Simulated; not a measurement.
# How long does RPA@PBE take for Mg3Se4?

Mg3Se4 has 7 atoms, and is taken here with a charge of −1 and with spin multiplicity 2. A run at the RPA@PBE/def2-SVPD level (227 basis functions) needed 37 s, on 4 threads of an Arm Neoverse V1, building on an earlier run. Every run below took under a minute.

Neighbour distances: Mg–Se 2.42 to 2.63 Å, Mg–Mg 2.88 Å. Single points, computed with an electronic-structure code. Settings: unrestricted; no search from other starts; started from an earlier run. Each run used 4 threads of an Arm Neoverse V1.
- PBE-D4 (def2-SVP, 182 functions; also forces): 22 s; energy −10203.64543 hartree
- r²SCAN-D4 (def2-SVP, 182 functions): 55 s; energy −10205.36583 hartree
- PBE0-D4 (def2-SVP, 182 functions): 33 s; energy −10204.00496 hartree
- MP2 (def2-SVPD, 227 functions; 39 frozen orbitals): 46 s; energy −10198.25778 hartree, correlation energy −1.04278 hartree
- RPA@PBE (def2-SVPD, 227 functions; 39 frozen orbitals): 37 s; energy −10198.68531 hartree, correlation energy −1.59077 hartree

No ratio to PBE-D4/def2-SVP is drawn for the higher levels, since the runs differ in settings.

The RPA@PBE/def2-SVPD run was launched with `dft run in.yaml --threads 4 --pin off --events-out ev --progress --plain --max-ram 4787MiB`.

Each time is the wall time of a single run on a shared host, where other jobs can slow it. The program was a development build of December 2026, and later builds may differ in speed. Results belong to these settings; their convergence is not shown here.
